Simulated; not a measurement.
C4H9BSe at 3 levels of theory: results, times and hardware

C4H9BSe (SMILES BC(C)=C[Se]C) has 15 atoms, and is taken here as neutral and with spin multiplicity 1. A run at the CCSD(T)/def2-SVP level (147 basis functions) finished in 51 s, on 2 threads of an Intel Xeon at 2.7 GHz. Every run below took under a minute.

Neighbour distances include: C–Se 1.87 to 1.95 Å, C–C 1.37 to 1.51 Å, B–C 1.53 Å, C–H 1.10 to 1.11 Å. Single points, run with an electronic-structure code. Hardware for each run: 2 threads of an Intel Xeon at 2.7 GHz.

Method   Basis                       Energy (hartree)  Correlation energy (hartree)  Wall time  Notes
MP2      def2-TZVPP (329 functions)  −2582.32259       −1.05573                      19 s       14 frozen orbitals
CCSD(T)  def2-SVP (147 functions)    −2581.73921       −0.97012                      51 s       14 frozen orbitals

No cost ratio is given, since the runs differ in settings.

Another geometry was used too. Neighbour distances include: C–Se 1.89 to 1.95 Å, C–C 1.35 to 1.50 Å, B–C 1.54 Å, C–H 1.08 to 1.09 Å. Single point, computed with an electronic-structure code. Settings: def2-SVP (147 functions); no search from other starts. r²SCAN-D4 took 2.8 s on 2 threads of an Intel Xeon at 2.7 GHz. Result: energy −2583.65407 hartree, HOMO–LUMO gap 3.21 eV.

The CCSD(T)/def2-SVP run was launched with:
    dft run input.yaml --threads 2 --pin off --max-ram 5220MiB --events-out events.jsonl --progress --plain --runs-dir runs

Each time is the wall time of a single run on a host shared with other jobs, which makes it rough. The times of the program are those of a development build of December 2026. Unless noted, its times include a search for a lower state from other starts. The results hold for the settings shown, and need not be converged.
